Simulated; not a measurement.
# How long does PBE0 take for YPt2Si2?

The system is a crystal of composition YPt2Si2. A run at the PBE0 level (5 atoms, 6×6×6 k mesh) finished in 2.1 min, on 4 threads of an Arm Neoverse N1.

Cell: 5 atoms, space group I4/mmm, edges of 5.745 Å, angles of 137.7°, 137.7° and 61.4°, 16.98 Å³ per atom. Single points with forces, stress, populations and fields on a grid, run with an electronic-structure code. Settings: plane waves to 420 eV with PAW; a 6×6×6 k mesh; no spin polarisation. Each run used 4 threads of an Arm Neoverse N1.

| Method | Gap (eV) | Pressure (GPa) | Largest force (eV/Å) | Wall time | Notes |
| --- | --- | --- | --- | --- | --- |
| PBE | none | 3.1 | 0.040 | 3.0 s |  |
| PBE0 | none | −0.5 | 0.045 | 2.1 min | also DOS |

No cost ratio is given, since the runs differ in settings.

The PBE0 run was launched with `dft run input.yaml --threads 4 --pin off --max-ram 8192MiB --backend cpu --events-out ev --progress --plain --runs-dir out`.

Times are wall-clock times, each measured once on a shared host, where other jobs can slow it. The times of the program are those of a development build of December 2026. Results belong to these settings; their convergence is not shown here.
